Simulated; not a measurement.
# C3H10BN at 8 levels of theory: results, times and hardware

C3H10BN (SMILES BCC(C)N) has 15 atoms, and is taken here as neutral and with spin multiplicity 1. A run at the CCSD(T)/def2-TZVPP level (295 basis functions) finished in 17 min, on 4 threads of an Arm Neoverse V1.

Neighbour distances include: C–N 1.46 Å, C–C 1.52 Å, B–C 1.55 Å, N–H 1.01 Å. Single points, run with an electronic-structure code. Each one ran with 4 threads of an Arm Neoverse V1.

| Method | Basis | Energy (hartree) | Correlation energy (hartree) | HOMO–LUMO gap (eV) | Dipole (D) | Wall time | Notes |
| --- | --- | --- | --- | --- | --- | --- | --- |
| PBE-D4 | def2-TZVPP (295 functions) | −199.70854 | – | 3.14 | 1.29 | 3.7 s | also forces |
| r²SCAN-D4 | def2-TZVPP (295 functions) | −199.86253 | – | 3.85 | 1.30 | 7.0 s | also forces |
| B3LYP-D4 | def2-TZVPP (295 functions) | −200.02029 | – | 5.17 | 1.28 | 6.5 s | also forces |
| PBE0-D4 | def2-TZVPP (295 functions) | −199.74515 | – | 5.65 | – | 3.8 s |  |
| ωB97X-V | def2-TZVPP (295 functions) | −199.93492 | – | 10.33 | – | 10 s |  |
| B2PLYP | def2-TZVPP (295 functions) | −199.79858 | – | – | – | 8.0 s | 5 frozen orbitals |
| MP2 | def2-QZVPP (585 functions) | −199.52227 | −0.90070 | – | – | 43 s | 5 frozen orbitals |
| CCSD(T) | def2-TZVPP (295 functions) | −199.54722 | −0.93545 | – | – | 17 min | 5 frozen orbitals |

On like hardware and at like settings, r²SCAN-D4/def2-TZVPP took about 1.9 times as long as PBE-D4/def2-TZVPP, and B3LYP-D4/def2-TZVPP about 1.8 times. No ratio to PBE-D4/def2-TZVPP is drawn for the other higher levels, since the runs differ in settings.

The CCSD(T)/def2-TZVPP run was launched with `dft run in.yaml --threads 4 --pin off --events-out ev --progress --plain --max-ram 10444MiB`.

Each time is the wall time of a single run on a shared host, where other jobs can slow it. The times of the program are those of a development build of December 2026. Unless noted, its times include a search for a lower state from other starts. Results belong to these settings; their convergence is not shown here.
